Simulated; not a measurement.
# Timings for Sn2Se2S2: PBE and r²SCAN

The system is a slab of composition Sn2Se2S2. A run at the r²SCAN level (6 atoms, 8×8×1 k mesh) needed 20 s, on 4 threads of an Intel Xeon Platinum 8488C (Sapphire Rapids).

Cell: 6 atoms, edges of 3.760, 3.760 and 24.399 Å, angles of 90°, 90° and 120°. Single points with forces, run with an electronic-structure code. Settings: an 8×8×1 k mesh; no spin polarisation.

| Method | Basis | Gap (eV) | Largest force (eV/Å) | Wall time | Hardware | Notes |
| --- | --- | --- | --- | --- | --- | --- |
| PBE | PAW, 420 eV | 0.80 | 0.326 | 3.7 s | 4 threads, Arm Neoverse V2 |  |
| r²SCAN | PAW, 500 eV | 1.10 | 0.069 | 20 s | 4 threads, Intel Xeon Platinum 8488C (Sapphire Rapids) | also bands on a path and band characters |

No ratio is drawn from the two times, since the runs differ in hardware and settings.

The r²SCAN run was launched with `dft run input.yaml --threads 4 --pin off --max-ram 11264MiB --backend cpu --events-out ev --progress --plain --runs-dir out`.

Each time is the wall time of a single run on a host shared with other jobs, which makes it rough. The times of the program are those of a development build of December 2026. Gaps lie between the cell's highest filled and lowest empty level on the k mesh. Results belong to these settings; their convergence is not shown here.
